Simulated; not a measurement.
# The cost of calculations on C5H9NO2

C5H9NO2 (SMILES C=NC(C)OC(C)=O) has 17 atoms, and is taken here as neutral and with spin multiplicity 1. A run at the r²SCAN-D4/def2-SVP level (157 basis functions) needed 2.5 s, on 4 threads of an Arm Neoverse V1. Every run below took under ten seconds.

Neighbour distances: C–O 1.20 to 1.44 Å, C–N 1.25 to 1.41 Å, C–C 1.51 to 1.53 Å, C–H 1.08 to 1.10 Å. Single points, run with an electronic-structure code. Hardware for each run: 4 threads of an Arm Neoverse V1.
- r²SCAN-D4 (def2-SVP, 157 functions; no search from other starts): 2.5 s; energy −400.62060 hartree
- HF (STO-3G, 49 functions): 0.24 s; energy −393.65168 hartree

No cost ratio is given, since the runs differ in settings.

The r²SCAN-D4/def2-SVP run was launched with `dft run input.yaml --threads 4 --pin off --max-ram 7830MiB --events-out events.jsonl --progress --plain --runs-dir runs`.

Times are wall-clock times, each measured once on a host shared with other jobs, which makes it rough. The times of the program are those of a development build of December 2026. Unless noted, its times include a search for a lower state from other starts. The results hold for the settings shown, and need not be converged.
